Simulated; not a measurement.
# How long does HSE06 take for TlAs?

The system is a crystal of composition TlAs. A run at the HSE06 level (4 atoms, 6×6×2 k mesh) needed 39 s, on 4 threads of an Arm Neoverse N1. Every run below took under five minutes.

Cell: 4 atoms, space group P6_3/mmc, edges of 4.045, 4.045 and 7.154 Å, angles of 90°, 90° and 120°, 25.35 Å³ per atom. Single points, run with an electronic-structure code. Settings: no spin polarisation.
- PBE (plane waves to 420 eV with PAW; 6×6×4 mesh; also optical spectra): 1.9 min on 4 threads of an Arm Neoverse V1; no gap
- r²SCAN (plane waves to 500 eV with PAW; 6×6×4 mesh; also fields on a grid and optical spectra): 2.0 min on 4 threads of an Arm Neoverse V1; no gap
- HSE06 (plane waves to 420 eV with PAW; 6×6×2 mesh; also forces and stress): 39 s on 4 threads of an Arm Neoverse N1; no gap, pressure −1.1 GPa

No ratio to PBE is drawn for r²SCAN or HSE06, since the runs differ in hardware or settings.

Starting cell: 4 atoms, space group P6_3/mmc, edges of 3.518, 3.518 and 9.669 Å, angles of 90°, 90° and 120°, 25.90 Å³ per atom. Relaxation of cell and atoms, computed with an electronic-structure code. Settings: plane waves to 500 eV with PAW; a 6×6×2 k mesh; no spin polarisation. r²SCAN took 2.3 min on 1 thread of a virtual AMD Turin (Zen 5). Result: relaxed volume 30.76 Å³/atom, no gap.

The HSE06 run was launched with `dft run input.yaml --threads 4 --pin off --max-ram 3686MiB --backend cpu --events-out ev --progress --plain --runs-dir out`.

Times are wall-clock times, each measured once on a shared host, where other jobs can slow it. The program was a development build of December 2026, and later builds may differ in speed. The results hold for the settings shown, and need not be converged.
